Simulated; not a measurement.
# What PBE and PBE0 cost for Si7H2

Si7H2 has 9 atoms, and is taken here as neutral and with spin multiplicity 3, which need not be its ground state. A run at the PBE0-D4/def2-TZVP level (271 basis functions) finished in 97 s, on 4 threads of an Arm Neoverse V1. Every run below took under five minutes.

Neighbour distances: Si–Si 2.30 to 2.63 Å, Si–H 1.50 Å. Single points, run with an electronic-structure code. Settings: def2-TZVP (271 functions); unrestricted; no search from other starts. Each run used 4 threads of an Arm Neoverse V1.
- PBE-D4 (started from an earlier run): 9.0 s; energy −2026.63619 hartree
- r²SCAN-D4 (started from an earlier run): 25 s; energy −2027.44253 hartree
- PBE0-D4: 97 s; energy −2026.79341 hartree

No ratio to PBE-D4 is drawn for r²SCAN-D4 or PBE0-D4, because of different settings or a start from an earlier run.

The PBE0-D4 run was launched with `dft run in.yaml --threads 4 --pin off --events-out ev --progress --plain --max-ram 4787MiB`.

Each time is the wall time of a single run on a host shared with other jobs, which makes it rough. The times of the program are those of a development build of December 2026. Results belong to these settings; their convergence is not shown here.
